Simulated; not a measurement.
How long does HSE06 take for MgV2O6?

The system is a crystal of composition MgV2O6. A run at the HSE06 level (9 atoms, 4×4×2 k mesh) needed 2.6 min, on 4 threads of an Intel Xeon Platinum 8488C (Sapphire Rapids). Every run below took under five minutes.

Cell: 9 atoms, space group C2/m, edges of 5.165, 5.165 and 6.995 Å, angles of 98.1°, 98.1° and 39.1°, 12.94 Å³ per atom. Single points with forces, stress and bands on a path, run with an electronic-structure code. Settings: no spin polarisation. Each one ran with 4 threads of an Intel Xeon Platinum 8488C (Sapphire Rapids).

Method  Basis        k mesh  Gap (eV)  Pressure (GPa)  Largest force (eV/Å)  Wall time  Notes
PBE     PAW, 420 eV  8×8×4   2.66      4.5             0.461                 10 s       also fields on a grid
r²SCAN  PAW, 500 eV  8×8×4   2.97      0.0             0.004                 16 s
HF      PAW, 420 eV  4×4×2   12.91     −8.7            3.187                 84 s
HSE06   PAW, 420 eV  4×4×2   4.21      −2.5            0.884                 2.6 min
PBE0    PAW, 420 eV  4×4×2   4.98      −2.6            0.900                 2.5 min    also fields on a grid

On like hardware and at like settings, HSE06 took about 1.9 times as long as HF. No ratio to HF is drawn for PBE0, since the runs differ in settings.

Starting cell: 9 atoms, space group C2/m, edges of 5.351, 5.351 and 7.082 Å, angles of 96.2°, 96.2° and 37.9°, 13.76 Å³ per atom. Relaxations of cell and atoms, run with an electronic-structure code. Settings: an 8×8×4 k mesh; no spin polarisation. Each run used 4 threads of an Intel Xeon Platinum 8488C (Sapphire Rapids).

Method  Basis        Relaxed volume (Å³/atom)  Gap (eV)  Wall time  Notes
PBEsol  PAW, 420 eV  13.19                     2.53      1.8 min
r²SCAN  PAW, 500 eV  12.94                     2.97      3.1 min    also fields on a grid

No ratio is drawn from the two times, since the runs differ in settings.

The HSE06 run was launched with:
    dft run input.yaml --threads 4 --pin off --max-ram 7372MiB --backend cpu --events-out ev --progress --plain --runs-dir out

Times are wall-clock times, each measured once on a shared host, where other jobs can slow it. The times of the program are those of a development build of December 2026. Gaps are read on the k mesh, which can miss the band edges. Results belong to these settings; their convergence is not shown here.
